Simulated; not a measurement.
# What r²SCAN and PBE0 cost for CFGeO

CFGeO has 4 atoms, and is taken here with a charge of +1 and with spin multiplicity 3, which need not be its ground state. A run at the PBE0/def2-TZVPD level (171 basis functions) needed 27 s, on 1 thread of an AMD EPYC (Zen 3).

Neighbour distances: Ge–F 1.71 Å, C–O 1.12 Å. No bond of normal length joins CO and GeF, which come within 2.49 Å. Single point, run with an electronic-structure code. Settings: def2-TZVPD (171 functions); unrestricted. PBE0 took 27 s on 1 thread of an AMD EPYC (Zen 3). Result: energy −2289.35975 hartree.

Another geometry was used too. Neighbour distances: Ge–F 1.72 Å, C–O 1.10 Å. No bond of normal length joins CO and GeF, which come within 2.45 Å. Single point, computed with an electronic-structure code. Settings: def2-SVP (74 functions); unrestricted; no search from other starts. r²SCAN-D4 took 7.2 s on 1 thread of an AMD EPYC (Zen 3). Result: energy −2289.21591 hartree.

The PBE0/def2-TZVPD run was launched with `dft run input.yaml --threads 1 --pin off --max-ram 2610MiB --events-out events.jsonl --progress --plain --runs-dir runs`.

Each time is the wall time of a single run on a shared host, where other jobs can slow it. The times of the program are those of a development build of December 2026. Unless noted, its times include a search for a lower state from other starts. The results hold for the settings shown, and need not be converged.
